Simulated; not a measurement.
# What PBE and RPA@PBE cost for PtAu3

PtAu3 has 4 atoms, and is taken here with a charge of −1 and with spin multiplicity 5, which need not be its ground state. A run at the RPA@PBE/def2-TZVPD level (172 basis functions) finished in 20 s, on 2 threads of an AMD EPYC 7R43 (Zen 3), building on an earlier run.

Neighbour distances: Au–Au 2.80 to 3.11 Å, Pt–Au 2.68 to 2.70 Å. Single points, run with an electronic-structure code. Settings: def2-TZVPD (172 functions); unrestricted; no search from other starts; core potential; started from an earlier run. Hardware for each run: 2 threads of an AMD EPYC 7R43 (Zen 3).

| Method | Energy (hartree) | Correlation energy (hartree) | Wall time | Notes |
| --- | --- | --- | --- | --- |
| BLYP-D4 | −526.62060 | – | 11 s |  |
| PBE-D4 | −526.84545 | – | 11 s |  |
| B97M-V | −526.59686 | – | 35 s |  |
| r²SCAN-D4 | −526.89507 | – | 23 s |  |
| HF | −522.86484 | – | 12 s |  |
| B3LYP-D4 | −526.85177 | – | 34 s |  |
| BHLYP-D4 | −526.08361 | – | 41 s |  |
| PBE0-D4 | −526.62771 | – | 34 s |  |
| MP2 | −524.62121 | −1.75637 | 14 s | no frozen orbitals |
| RPA@PBE | −525.00448 | −2.28629 | 20 s | no frozen orbitals |

No ratio to PBE-D4 is drawn for the higher levels, because of a start from an earlier run.

The RPA@PBE run was launched with `dft run in.yaml --threads 2 --pin off --events-out ev --progress --plain --max-ram 4352MiB`.

Each time is the wall time of a single run on a shared host, where other jobs can slow it. The times of the program are those of a development build of December 2026. The results hold for the settings shown, and need not be converged.
